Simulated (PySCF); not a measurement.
# C8H9F3 at 2 levels of theory: results, times and hardware

C8H9F3 (SMILES C=CC(C=C)C=CC(F)(F)F) has 20 atoms, and is taken here as neutral and with spin multiplicity 1. An NMR calculation at the PBE0/pcSseg-1 level (232 basis functions) needed 48 s in PySCF, on 2 threads of an Intel Xeon Platinum 8175M (Skylake). Every run below took under five minutes.

Neighbour distances: C–F 1.34 Å, C–C 1.33 to 1.51 Å, C–H 1.09 to 1.11 Å. NMR calculations, computed with PySCF 2.14.0 (with in-house routines). Settings: density fitting. Each run used 2 threads of an Intel Xeon Platinum 8175M (Skylake).
- PBE0 (pcSseg-1, 232 functions; also field gradients): 48 s; mean C shielding 58.8 ppm, mean H shielding 25.83 ppm, HOMO–LUMO gap 6.89 eV
- mPW1PW91 (pcSseg-2, 522 functions): 2.9 min; mean C shielding 54.3 ppm, mean H shielding 25.78 ppm, HOMO–LUMO gap 6.82 eV

No cost ratio is given, since the runs differ in settings.

Each time is the wall time of a single run on a host shared with other jobs, which makes it rough. The results hold for the settings shown, and need not be converged.
